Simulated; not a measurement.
# Timings for Zr2SeO3: PBE and r²SCAN

The system is a crystal of composition Zr2SeO3. A relaxation of cell and atoms at the r²SCAN level (12 atoms, 6×6×6 k mesh) took 99 s, on 2 threads of an Arm Neoverse V1. Every run below took under five minutes.

Starting cell: 12 atoms, space group Pn-3m, edges of 5.463 Å, angles of 90°, 13.59 Å³ per atom. Relaxation of cell and atoms, computed with an electronic-structure code. Settings: plane waves to 500 eV with PAW; a 6×6×6 k mesh; no spin polarisation. r²SCAN took 99 s on 2 threads of an Arm Neoverse V1. Result: relaxed volume 14.48 Å³/atom, gap 1.38 eV.

Starting cell: 12 atoms, space group Pn-3m, edges of 5.486 Å, angles of 90°, 13.76 Å³ per atom. Relaxation of cell and atoms, computed with an electronic-structure code. Settings: plane waves to 420 eV with PAW; a 6×6×6 k mesh; no spin polarisation. PBE took 54 s on 2 threads of an Arm Neoverse V2. Result: relaxed volume 14.73 Å³/atom, gap 1.01 eV.

The r²SCAN run was launched with `dft run input.yaml --threads 2 --pin off --max-ram 5120MiB --backend cpu --events-out ev --progress --plain --runs-dir out`.

Each time is the wall time of a single run on a host shared with other jobs, which makes it rough. The program was a development build of December 2026, and later builds may differ in speed. Gaps are read on the k mesh, which can miss the band edges. Results belong to these settings; their convergence is not shown here.
